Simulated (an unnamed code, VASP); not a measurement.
# What r²SCAN cost for TlGaSe2

The system is a crystal of composition TlGaSe2. A relaxation of cell and atoms at the r²SCAN+rVV10 level (8 atoms, 4×4×4 k mesh) needed 68 min in VASP, with 1 MPI rank on an Intel Xeon.

Starting cell: 8 atoms, space group I-42d, edges of 6.583 Å, angles of 113°, 113° and 102.6°, 27.16 Å³ per atom. Relaxation of cell and atoms, computed with VASP 6.6.1. Settings: plane waves to 550 eV with PAW (Ga_d, Se, Tl_d); a 4×4×4 k mesh; no spin polarisation. r²SCAN+rVV10 took 68 min with 1 MPI rank on an Intel Xeon. Result: relaxed volume 27.60 Å³/atom, gap 2.05 eV.

The time of r²SCAN+rVV10 includes a first relaxation with PBE, which took 14 min.

Starting cell: 8 atoms, space group P1, edges of 6.509, 6.561 and 6.645 Å, angles of 113°, 113.4° and 101°, 27.32 Å³ per atom. Relaxation of cell and atoms, run with the unnamed code. Further output: fields on a grid. Settings: plane waves to 420 eV with PAW; a 4×4×4 k mesh; no spin polarisation; PBEsol. Result: relaxed volume 27.23 Å³/atom, gap 1.61 eV.

Each step of the r²SCAN+rVV10 run was launched with `mpirun -np 1 vasp_std > vasp.out`.

Times are wall-clock times, each measured once on a shared host, where other jobs can slow it. Gaps are read on the k mesh, which can miss the band edges. The results hold for the settings shown, and need not be converged.
